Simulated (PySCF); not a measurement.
# How long does PBE0 take for C5H11NOS?

C5H11NOS (SMILES CN(C)C(=O)CCS) has 19 atoms, and is taken here as neutral and with spin multiplicity 1. An NMR calculation at the PBE0/IGLO-II level (255 basis functions) needed 51 s in PySCF, on 1 thread of an Arm Neoverse V1. Every run below took under five minutes.

Neighbour distances include: C–S 1.83 Å, C–O 1.22 Å, C–N 1.35 to 1.45 Å, C–C 1.52 Å. NMR calculations, computed with PySCF 2.14.0 (with in-house routines). Settings: density fitting. Hardware for each run: 1 thread of an Arm Neoverse V1.
- PBE0 (IGLO-II, 255 functions; also field gradients and fields on a grid): 51 s; mean C shielding 127.3 ppm, mean H shielding 29.18 ppm, HOMO–LUMO gap 6.87 eV
- ωB97X (def2-SVPD, 258 functions): 63 s; mean C shielding 137.8 ppm, mean H shielding 29.02 ppm, HOMO–LUMO gap 11.03 eV

No ratio is drawn from the two times, since the runs differ in settings.

Each time is the wall time of a single run on a shared host, where other jobs can slow it. The results hold for the settings shown, and need not be converged.
